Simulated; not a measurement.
# Al4N4H4Cl4: results and run times by method

Al4N4H4Cl4 has 16 atoms, and is taken here with a charge of +1 and with spin multiplicity 2. A run at the PBE0-D4/def2-SVP level (220 basis functions) finished in 55 s, on 4 threads of an Arm Neoverse V1.

Neighbour distances: Al–Cl 2.11 Å, Al–Al 2.74 Å, Al–N 1.94 Å, N–H 1.02 Å. Single points, computed with an electronic-structure code. Settings: def2-SVP (220 functions); unrestricted; no search from other starts. Each one ran with 4 threads of an Arm Neoverse V1.

| Method | Energy (hartree) | Wall time | Notes |
| --- | --- | --- | --- |
| PBE-D4 | −3029.75102 | 21 s | started from an earlier run |
| B97M-V | −3030.53960 | 3.0 min | started from an earlier run |
| PBE0-D4 | −3029.99171 | 55 s |  |

No ratio to PBE-D4 is drawn for B97M-V or PBE0-D4, because of different settings or a start from an earlier run.

The PBE0-D4 run was launched with `dft run in.yaml --threads 4 --pin off --events-out ev --progress --plain --max-ram 6963MiB`.

Times are wall-clock times, each measured once on a shared host, where other jobs can slow it. The times of the program are those of a development build of December 2026. The results hold for the settings shown, and need not be converged.
